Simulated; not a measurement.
# What PBE and CCSD(T) cost for NaLi4

NaLi4 has 5 atoms, and is taken here as neutral and with spin multiplicity 4, which need not be its ground state. A run at the CCSD(T)/def2-TZVPP level (108 basis functions) took 14 s, on 4 threads of an Arm Neoverse V1, building on an earlier run. Every run below took under a minute.

Neighbour distances: Na–Li 3.23 to 3.24 Å, Li–Li 2.94 to 3.08 Å. Single points, run with an electronic-structure code. Settings: unrestricted; no search from other starts; started from an earlier run. Each run used 4 threads of an Arm Neoverse V1.

| Method | Basis | Energy (hartree) | Correlation energy (hartree) | Wall time | Notes |
| --- | --- | --- | --- | --- | --- |
| PBE | def2-TZVP (88 functions) | −192.12664 | – | 1.1 s |  |
| r²SCAN | def2-TZVP (88 functions) | −192.28121 | – | 2.4 s |  |
| LC-ωPBE | def2-TZVP (88 functions) | −192.19870 | – | 4.0 s |  |
| ωB97M-V | def2-TZVP (88 functions) | −192.24759 | – | 4.5 s |  |
| ωB97X-V | def2-TZVP (88 functions) | −192.25053 | – | 11 s |  |
| MP2 | def2-TZVP (88 functions) | −191.94722 | −0.32501 | 0.45 s | 1 frozen orbital |
| RPA@PBE | def2-TZVP (88 functions) | −192.23006 | −0.62515 | 1.5 s | 1 frozen orbital |
| CCSD(T) | def2-TZVPP (108 functions) | −192.00846 | −0.38213 | 14 s | 1 frozen orbital |

No ratio to PBE/def2-TZVP is drawn for the higher levels, because of different settings or a start from an earlier run. ⟨S²⟩ of the unrestricted determinant reaches 3.91, against 3.75 for a pure spin state.

The CCSD(T)/def2-TZVPP run was launched with `dft run in.yaml --threads 4 --pin off --events-out ev --progress --plain --max-ram 3916MiB`.

Each time is the wall time of a single run on a shared host, where other jobs can slow it. The times of the program are those of a development build of December 2026. Results belong to these settings; their convergence is not shown here.
